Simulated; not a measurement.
How long does CCSD(T) take for C2H8BN3?

C2H8BN3 (SMILES CB1NC(N)N1) has 14 atoms, and is taken here as neutral and with spin multiplicity 1. A run at the CCSD(T)/def2-TZVPP level (298 basis functions) took 20 min, on 4 threads of an Arm Neoverse V1.

Neighbour distances include: C–N 1.43 to 1.48 Å, B–N 1.43 to 1.45 Å, B–C 1.56 Å, N–H 1.00 to 1.01 Å. Single points, run with an electronic-structure code. Each one ran with 4 threads of an Arm Neoverse V1.

Method     Basis                       Energy (hartree)  Correlation energy (hartree)  HOMO–LUMO gap (eV)  Dipole (D)  Wall time  Notes
PBE-D4     def2-TZVPP (298 functions)  −269.95861        –                             5.42                1.04        4.5 s      also forces
r²SCAN-D4  def2-TZVPP (298 functions)  −270.13968        –                             6.36                1.02        8.1 s      also forces
PBE0-D4    def2-TZVPP (298 functions)  −269.98470        –                             7.60                –           4.9 s
ωB97M-V    def2-TZVPP (298 functions)  −270.18349        –                             11.16               1.02        18 s       also forces
ωB97X-V    def2-TZVPP (298 functions)  −270.21657        –                             11.76               –           12 s
B2PLYP     def2-TZVPP (298 functions)  −270.06506        –                             –                   –           10 s       6 frozen orbitals
MP2        def2-QZVPP (582 functions)  −269.73466        −1.13845                      –                   –           57 s       6 frozen orbitals
CCSD(T)    def2-TZVPP (298 functions)  −269.73371        −1.15036                      –                   –           20 min     6 frozen orbitals

With matching settings and hardware, r²SCAN-D4/def2-TZVPP took about 1.8 times as long as PBE-D4/def2-TZVPP, and ωB97M-V/def2-TZVPP about 4.0 times. No ratio to PBE-D4/def2-TZVPP is drawn for the other higher levels, since the runs differ in settings.

The CCSD(T)/def2-TZVPP run was launched with:
    dft run in.yaml --threads 4 --pin off --events-out ev --progress --plain --max-ram 10444MiB

Each time is the wall time of a single run on a shared host, where other jobs can slow it. The times of the program are those of a development build of December 2026. Unless noted, its times include a search for a lower state from other starts. The results hold for the settings shown, and need not be converged.
